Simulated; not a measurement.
How long does CCSD(T) take for CH7ClN2Si?

CH7ClN2Si (SMILES C[Si](N)(N)Cl) has 12 atoms, and is taken here as neutral and with spin multiplicity 1. A run at the CCSD(T)/def2-TZVPP level (275 basis functions) finished in 3.6 min, on 4 threads of an Arm Neoverse V2. Every run below took under five minutes.

Neighbour distances include: Si–Cl 2.08 Å, Si–N 1.70 Å, Si–C 1.86 Å, N–H 1.01 Å. Single points, run with an electronic-structure code. Hardware for each run: 4 threads of an Arm Neoverse V2.

Method      Basis                       Energy (hartree)  Correlation energy (hartree)  HOMO–LUMO gap (eV)  Dipole (D)  Wall time  Notes
LDA         def2-TZVPP (275 functions)  −897.81131        –                             6.09                –           1.4 s
revPBE-D4   def2-TZVPP (275 functions)  −901.58198        –                             6.05                –           2.4 s
B97M-V      def2-TZVPP (275 functions)  −901.54475        –                             6.64                –           10 s
r²SCAN-D4   def2-TZVPP (275 functions)  −901.61456        –                             7.12                2.15        6.0 s      also forces
HSE06-D4    def2-TZVPP (275 functions)  −901.28744        –                             7.53                –           3.9 s
PBE0-D4     def2-TZVPP (275 functions)  −901.31069        –                             8.30                –           3.7 s
r²SCAN0-D4  def2-TZVPP (275 functions)  −901.59257        –                             9.03                –           6.5 s
B2PLYP      def2-TZVPP (275 functions)  −901.37754        –                             –                   –           6.5 s      13 frozen orbitals
MP2         def2-QZVPP (521 functions)  −900.53426        −0.98948                      –                   –           25 s       13 frozen orbitals
RPA@PBE     def2-TZVPP (275 functions)  −900.96134        −1.50076                      –                   –           5.5 s      13 frozen orbitals
CCSD(T)     def2-TZVPP (275 functions)  −900.51922        −1.00422                      –                   –           3.6 min    13 frozen orbitals

On like hardware and at like settings, B2PLYP/def2-TZVPP took about 4.7 times as long as LDA/def2-TZVPP, RPA@PBE/def2-TZVPP about 3.9 times and CCSD(T)/def2-TZVPP about 160 times. No ratio to LDA/def2-TZVPP is drawn for r²SCAN-D4/def2-TZVPP or MP2/def2-QZVPP, since the runs differ in settings.

The CCSD(T)/def2-TZVPP run was launched with:
    dft run in.yaml --threads 4 --pin off --events-out ev --progress --plain --max-ram 10444MiB

Times are wall-clock times, each measured once on a shared host, where other jobs can slow it. The times of the program are those of a development build of December 2026. Unless noted, its times include a search for a lower state from other starts. Results belong to these settings; their convergence is not shown here.
